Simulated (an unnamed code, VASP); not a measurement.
SrHfBr6 at 2 levels of theory: results, times and hardware

The system is a crystal of composition SrHfBr6. A relaxation of cell and atoms at the r²SCAN+rVV10 level (8 atoms, 6×6×4 k mesh) finished in 58 min in VASP, with 1 MPI rank on an AMD EPYC (Zen 5).

Starting cell: 8 atoms, space group P4/mmm, edges of 4.662, 4.662 and 9.409 Å, angles of 90°, 25.56 Å³ per atom. Relaxation of cell and atoms, run with VASP 6.6.1. Settings: plane waves to 600 eV with PAW (Br, Hf_pv, Sr_sv); a 6×6×4 k mesh; no spin polarisation. r²SCAN+rVV10 took 58 min with 1 MPI rank on an AMD EPYC (Zen 5). Result: relaxed volume 26.25 Å³/atom, no gap.

The time of r²SCAN+rVV10 includes a first step with PBE, which took 3.9 min.

Starting cell: 8 atoms, space group P1, edges of 4.813, 4.669 and 9.484 Å, angles of 89°, 90.2° and 89.4°, 26.63 Å³ per atom. Relaxation of cell and atoms, run with the unnamed code. Further output: fields on a grid. Settings: plane waves to 420 eV with PAW; a 4×4×2 k mesh; no spin polarisation; PBEsol on 4 threads of an Arm Neoverse V1. Result: relaxed volume 37.85 Å³/atom, gap 3.41 eV.

Each step of the r²SCAN+rVV10 run was launched with:
    mpirun -np 1 vasp_std > vasp.out

Each time is the wall time of a single run on a host shared with other jobs, which makes it rough. Gaps are read on the k mesh, which can miss the band edges. The results hold for the settings shown, and need not be converged.
